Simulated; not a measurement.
# CHCl2Si: results and run times by method

CHCl2Si (SMILES Cl[C-]=[SiH]Cl) has 5 atoms, and is taken here with a charge of −1 and with spin multiplicity 1. A run at the r²SCAN-D4/def2-SVPD level (106 basis functions) needed 1.9 s, on 1 thread of an Intel Xeon 6975P-C (Granite Rapids). Every run below took under ten seconds.

Neighbour distances: Si–Cl 2.16 Å, C–Cl 1.83 Å, Si–C 1.74 Å, Si–H 1.47 Å. Single points, run with an electronic-structure code. Hardware for each run: 1 thread of an Intel Xeon 6975P-C (Granite Rapids).

| Method | Basis | Energy (hartree) | HOMO–LUMO gap (eV) | Wall time | Notes |
| --- | --- | --- | --- | --- | --- |
| r²SCAN-D4 | def2-SVPD (106 functions) | −1248.08206 | 3.16 | 1.9 s | no search from other starts |
| HF | STO-3G (33 functions) | −1232.53306 | – | 0.16 s |  |

No ratio is drawn from the two times, since the runs differ in settings.

The r²SCAN-D4/def2-SVPD run was launched with `dft run input.yaml --threads 1 --pin off --max-ram 2610MiB --events-out events.jsonl --progress --plain --runs-dir runs`.

Times are wall-clock times, each measured once on a shared host, where other jobs can slow it. The times of the program are those of a development build of December 2026. Unless noted, its times include a search for a lower state from other starts. Results belong to these settings; their convergence is not shown here.
